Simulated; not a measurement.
# The cost of calculations on TaH2O3Cl

TaH2O3Cl (SMILES [O]=[Ta]([OH])([OH])[Cl]) has 7 atoms, and is taken here as neutral and with spin multiplicity 1. A run at the CCSD(T)/def2-TZVPP level (219 basis functions) took 3.2 min, on 4 threads of an Arm Neoverse V1.

Neighbour distances: Ta–Cl 2.31 Å, Ta–O 1.71 to 1.90 Å, O–H 0.96 Å. Single points, computed with an electronic-structure code. Settings: core potential. Each one ran with 4 threads of an Arm Neoverse V1.

| Method | Basis | Energy (hartree) | Correlation energy (hartree) | HOMO–LUMO gap (eV) | Dipole (D) | Wall time | Notes |
| --- | --- | --- | --- | --- | --- | --- | --- |
| LDA | def2-TZVPP (219 functions) | −741.29005 | – | 5.21 | – | 1.3 s |  |
| revPBE-D4 | def2-TZVPP (219 functions) | −744.40439 | – | 5.25 | – | 2.2 s |  |
| B97M-V | def2-TZVPP (219 functions) | −744.29669 | – | 5.84 | – | 9.5 s |  |
| r²SCAN-D4 | def2-TZVPP (219 functions) | −744.38139 | – | 5.76 | 5.09 | 5.5 s | also forces |
| HSE06-D4 | def2-TZVPP (219 functions) | −744.06046 | – | 6.87 | – | 3.1 s |  |
| PBE0-D4 | def2-TZVPP (219 functions) | −744.07894 | – | 7.66 | – | 2.8 s |  |
| ωB97X-V | def2-TZVPP (219 functions) | −744.29833 | – | 12.29 | – | 9.0 s |  |
| PBE-QIDH | def2-TZVPP (219 functions) | −743.87401 | – | – | – | 6.0 s | 8 frozen orbitals |
| MP2 | def2-QZVPP (382 functions) | −743.49042 | −1.45248 | – | – | 13 s | 8 frozen orbitals |
| RPA@PBE | def2-TZVPP (219 functions) | −743.87895 | −1.95096 | – | – | 6.0 s | 8 frozen orbitals |
| CCSD(T) | def2-TZVPP (219 functions) | −743.38102 | −1.36719 | – | – | 3.2 min | 8 frozen orbitals |

At the same numerical settings on the same kind of machine, PBE-QIDH/def2-TZVPP took about 4.6 times as long as LDA/def2-TZVPP, RPA@PBE/def2-TZVPP about 4.6 times and CCSD(T)/def2-TZVPP about 150 times. No ratio to LDA/def2-TZVPP is drawn for r²SCAN-D4/def2-TZVPP or MP2/def2-QZVPP, since the runs differ in settings.

The CCSD(T)/def2-TZVPP run was launched with `dft run in.yaml --threads 4 --pin off --events-out ev --progress --plain --max-ram 10444MiB`.

Each time is the wall time of a single run on a host shared with other jobs, which makes it rough. The program was a development build of December 2026, and later builds may differ in speed. Unless noted, its times include a search for a lower state from other starts. Results belong to these settings; their convergence is not shown here.
